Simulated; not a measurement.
# BaSe2 at 4 levels of theory: results, times and hardware

BaSe2 has 3 atoms, and is taken here with a charge of +1 and with spin multiplicity 2. A run at the CCSD(T)/def2-TZVPP level (136 basis functions) needed 31 s, on 4 threads of an Arm Neoverse V2, building on an earlier run. Every run below took under a minute.

Neighbour distances: Ba–Se 2.85 Å, Se–Se 2.40 Å. Single points, computed with an electronic-structure code. Settings: unrestricted; no search from other starts; core potential; started from an earlier run. Each run used 4 threads of an Arm Neoverse V2.
- PBE-D4 (def2-TZVP, 136 functions): 2.8 s; energy −4827.78426 hartree
- r²SCAN-D4 (def2-TZVP, 136 functions): 6.5 s; energy −4828.46831 hartree
- PBE0-D4 (def2-TZVP, 136 functions): 4.3 s; energy −4827.91273 hartree
- CCSD(T) (def2-TZVPP, 136 functions; 18 frozen orbitals): 31 s; energy −4825.42498 hartree, correlation energy −0.71742 hartree

No ratio to PBE-D4/def2-TZVP is drawn for r²SCAN-D4/def2-TZVP, PBE0-D4/def2-TZVP or CCSD(T)/def2-TZVPP, because of different settings or a start from an earlier run.

The CCSD(T)/def2-TZVPP run was launched with `dft run in.yaml --threads 4 --pin off --events-out ev --progress --plain --max-ram 3916MiB`.

Times are wall-clock times, each measured once on a host shared with other jobs, which makes it rough. The times of the program are those of a development build of December 2026. The results hold for the settings shown, and need not be converged.
